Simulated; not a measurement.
The cost of calculations on C4H16N2O3Si2Ti

C4H16N2O3Si2Ti has 28 atoms, and is taken here as neutral and with spin multiplicity 1. A run at the CCSD(T)/def2-SVP level (273 basis functions) finished in 13 s, on one NVIDIA H100 GPU and 2 threads of an AMD EPYC 7R13 (Zen 3), building on an earlier run. Every run below took under a minute.

Neighbour distances include: Ti–Si 3.22 Å, Ti–O 1.84 Å, Ti–N 1.89 to 1.90 Å, Ti–C 2.86 to 2.94 Å. Single points, run with an electronic-structure code. Settings: no search from other starts. Each run used one NVIDIA H100 GPU and 2 threads of an AMD EPYC 7R13 (Zen 3).

Method     Basis                      Energy (hartree)  Correlation energy (hartree)  HOMO–LUMO gap (eV)  Dipole (D)  Wall time  Notes
LDA        def2-TZVP (494 functions)  −1917.91433       –                             2.91                –           4.0 s      density fitting; started from an earlier run
PBE-D4     def2-TZVP (494 functions)  −1925.18359       –                             3.00                2.55        3.1 s      density fitting; started from an earlier run; also forces
r²SCAN-D4  def2-TZVP (494 functions)  −1925.93443       –                             3.31                –           3.2 s      density fitting; started from an earlier run
HF         6-31G (166 functions)      −1920.45484       –                             12.03               –           2.0 s
B3LYP-D4   def2-TZVP (494 functions)  −1926.38109       –                             4.74                –           3.1 s      density fitting; started from an earlier run
PBE0-D4    def2-TZVP (494 functions)  −1925.26505       –                             5.21                –           2.3 s      density fitting; started from an earlier run
MP2        def2-TZVP (494 functions)  −1923.53237       −2.42915                      –                   –           3.9 s      24 frozen orbitals; started from an earlier run
RPA@PBE    def2-TZVP (494 functions)  −1924.78094       −3.88830                      –                   –           6.5 s      24 frozen orbitals; started from an earlier run
CCSD(T)    def2-SVP (273 functions)   −1922.34661       −2.15126                      –                   –           13 s       24 frozen orbitals; started from an earlier run

No ratio to PBE-D4/def2-TZVP is drawn for the higher levels, since the runs differ in settings.

Another geometry was used too. Neighbour distances include: Ti–Si 2.97 to 3.19 Å, Ti–O 1.60 to 1.99 Å, Ti–N 1.84 to 2.06 Å, Ti–C 2.43 to 2.84 Å. No bond of normal length joins C4H13N2O3Si2Ti, H, H and H, which come within 1.50 Å. The geometry need not be a minimum. Single point with forces, run with an electronic-structure code. Settings: 6-31G* (228 functions); no search from other starts. PBE-QIDH (24 frozen orbitals) took 6.0 s on one NVIDIA H100 GPU and 2 threads of an AMD EPYC 7R13 (Zen 3). Result: energy −1923.28418 hartree.

The CCSD(T)/def2-SVP run was launched with:
    dft run in.yaml --threads 2 --pin off --events-out ev --progress --plain --max-ram 31744MiB --backend cuda --devices 0, --max-vram 18GiB

Times are wall-clock times, each measured once on a host shared with other jobs, which makes it rough. Other jobs may have used the GPU too. The program was a development build of December 2026, and later builds may differ in speed. The results hold for the settings shown, and need not be converged.
